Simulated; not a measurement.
# C4H7 at 4 levels of theory: results, times and hardware

C4H7 (SMILES [CH2]C(=C)C) has 11 atoms, and is taken here as neutral and with spin multiplicity 2. A run at the CCSD(T)/def2-SVP level (91 basis functions) finished in 41 s, on 2 threads of an AMD EPYC (Zen 3).

Neighbour distances: C–C 1.39 to 1.51 Å, C–H 1.09 to 1.10 Å. Single points, computed with an electronic-structure code. Settings: unrestricted. Hardware for each run: 2 threads of an AMD EPYC (Zen 3).

| Method | Basis | Energy (hartree) | Correlation energy (hartree) | Dipole (D) | Wall time | Notes |
| --- | --- | --- | --- | --- | --- | --- |
| PBE0 | def2-TZVPD (211 functions) | −156.43300 | – | 0.32 | 17 s | also forces |
| MP2 | def2-TZVPP (222 functions) | −156.19436 | −0.63078 | – | 13 s | 4 frozen orbitals |
| CCSD(T) | def2-SVP (91 functions) | −155.98798 | −0.59377 | – | 41 s | 4 frozen orbitals |

No ratio to PBE0/def2-TZVPD is drawn for MP2/def2-TZVPP or CCSD(T)/def2-SVP, since the runs differ in settings. ⟨S²⟩ of the unrestricted determinant reaches 0.97, against 0.75 for a pure spin state.

Another geometry was used too. Neighbour distances: C–C 1.37 to 1.51 Å, C–H 1.07 to 1.09 Å. Single point, computed with an electronic-structure code. Settings: def2-SVP (91 functions); unrestricted; no search from other starts. r²SCAN-D4 took 7.2 s on 2 threads of an AMD EPYC (Zen 3). Result: energy −156.35974 hartree.

The CCSD(T)/def2-SVP run was launched with `dft run input.yaml --threads 2 --pin off --max-ram 4350MiB --events-out events.jsonl --progress --plain --runs-dir runs`.

Each time is the wall time of a single run on a shared host, where other jobs can slow it. The times of the program are those of a development build of December 2026. Unless noted, its times include a search for a lower state from other starts. The results hold for the settings shown, and need not be converged.
